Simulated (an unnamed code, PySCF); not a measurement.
# Timings for C3H10SeSi: r²SCAN, CCSD(T) and more

C3H10SeSi (SMILES CC[SiH2][Se]C) has 15 atoms, and is taken here as neutral and with spin multiplicity 1. A run at the CCSD(T)/def2-SVP level (142 basis functions) finished in 26 s in the unnamed code, on 4 threads of an Arm Neoverse V1.

Neighbour distances include: Si–Se 2.30 Å, C–Se 1.98 Å, Si–C 1.89 Å, C–C 1.53 Å. Single points, run with the unnamed code. Each run used 4 threads of an Arm Neoverse V1.

| Method | Basis | Energy (hartree) | Correlation energy (hartree) | Wall time | Notes |
| --- | --- | --- | --- | --- | --- |
| MP2 | def2-TZVPP (323 functions) | −2809.22450 | −0.93664 | 8.1 s | 17 frozen orbitals |
| CCSD(T) | def2-SVP (142 functions) | −2808.62085 | −0.86444 | 26 s | 17 frozen orbitals |

No ratio is drawn from the two times, since the runs differ in settings.

Another geometry was used too. Neighbour distances include: Si–Se 2.28 Å, C–Se 1.95 Å, Si–C 1.89 Å, C–C 1.52 Å. TDDFT calculation with polarisability and fields on a grid, run with PySCF 2.14.0 (with in-house routines). Settings: def2-SVPD (205 functions); density fitting; PBE0 (6 singlets and 2 triplets). Result: lowest singlet excitation 4.76 eV, HOMO–LUMO gap 6.15 eV.

Another geometry was used too. Neighbour distances include: Si–Se 2.29 Å, C–Se 1.96 Å, Si–C 1.90 Å, C–C 1.52 Å. Single point, run with the unnamed code. Settings: def2-SVP (142 functions); no search from other starts. r²SCAN-D4 took 2.0 s on 4 threads of an Arm Neoverse V1. Result: energy −2810.82790 hartree.

The CCSD(T)/def2-SVP run was launched with `dft run input.yaml --threads 4 --pin off --max-ram 7830MiB --events-out events.jsonl --progress --plain --runs-dir runs`.

Times are wall-clock times, each measured once on a host shared with other jobs, which makes it rough. The times of the unnamed code are those of a development build of December 2026. Unless noted, its times include a search for a lower state from other starts. The results hold for the settings shown, and need not be converged.
